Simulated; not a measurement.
# The cost of calculations on WZnF6

The system is a crystal of composition WZnF6. A run at the r²SCAN+U level (8 atoms, 6×6×6 k mesh) took 11 min, on 2 threads of an Arm Neoverse N1.

Cell: 8 atoms, space group R-3, edges of 5.090, 5.090 and 5.562 Å, angles of 62.8°, 62.8° and 60°, 13.24 Å³ per atom. Single points with forces, stress, Bader charges, populations and fields on a grid, run with an electronic-structure code. Settings: plane waves to 500 eV with PAW; a 6×6×6 k mesh; spin-polarised. Each one ran with 2 threads of an Arm Neoverse N1.

| Method | Gap (eV) | Pressure (GPa) | Largest force (eV/Å) | Net moment (μB) | Wall time | Notes |
| --- | --- | --- | --- | --- | --- | --- |
| PBE+U | 3.29 | 5.7 | 0.288 | 2.00 | 5.1 min | U = 6.2 eV on W |
| r²SCAN+U | 3.87 | 1.0 | 0.213 | 2.00 | 11 min | U = 6.2 eV on W |

No cost ratio is given, since the runs differ in settings. From PBE+U to r²SCAN+U the gap goes from 3.29 to 3.87 eV.

The r²SCAN+U run was launched with `dft run input.yaml --threads 2 --pin off --max-ram 4096MiB --backend cpu --events-out ev --progress --plain --runs-dir out`.

Times are wall-clock times, each measured once on a shared host, where other jobs can slow it. The program was a development build of December 2026, and later builds may differ in speed. With spin, its times can include a search for a lower state. Gaps are read on the k mesh, which can miss the band edges. Results belong to these settings; their convergence is not shown here.
